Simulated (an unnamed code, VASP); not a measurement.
The cost of calculations on Al2Si4C4N2

The system is an interface cell of composition Al2Si4C4N2. A run at the HSE06 level (12 atoms, 4×3×1 k mesh) needed 5.5 min in VASP, with 1 MPI rank on an AMD EPYC (Zen 5).

Cell: 12 atoms, edges of 3.096, 4.378 and 9.238 Å, angles of 90°. Single points with forces and stress, run with VASP 6.6.1. Settings: plane waves to 520 eV with PAW (Al, C, N, Si); no spin polarisation. Each one ran with 1 MPI rank on an AMD EPYC (Zen 5).

Method  k mesh  Gap (eV)  Largest force (eV/Å)  Wall time  Notes
PBEsol  6×4×2   1.37      0.015                 75 s       also fields on a grid
HSE06   4×3×1   2.51      0.148                 5.5 min    PRECFOCK = Fast

No ratio is drawn from the two times, since the runs differ in settings. The time of HSE06 includes a first step with PBE, which took 24 s.

The cell is the same as above. Single point with forces, populations and analysis of states, run with the unnamed code. Settings: plane waves to 420 eV with PAW; a 4×3×1 k mesh; no spin polarisation. HSE06 result: gap 2.49 eV, largest force 0.134 eV/Å.

Each step of the HSE06 (VASP) run was launched with:
    mpirun -np 1 vasp_std > vasp.out

Each time is the wall time of a single run on a host shared with other jobs, which makes it rough. Gaps lie between the cell's highest filled and lowest empty level on the k mesh. The results hold for the settings shown, and need not be converged.
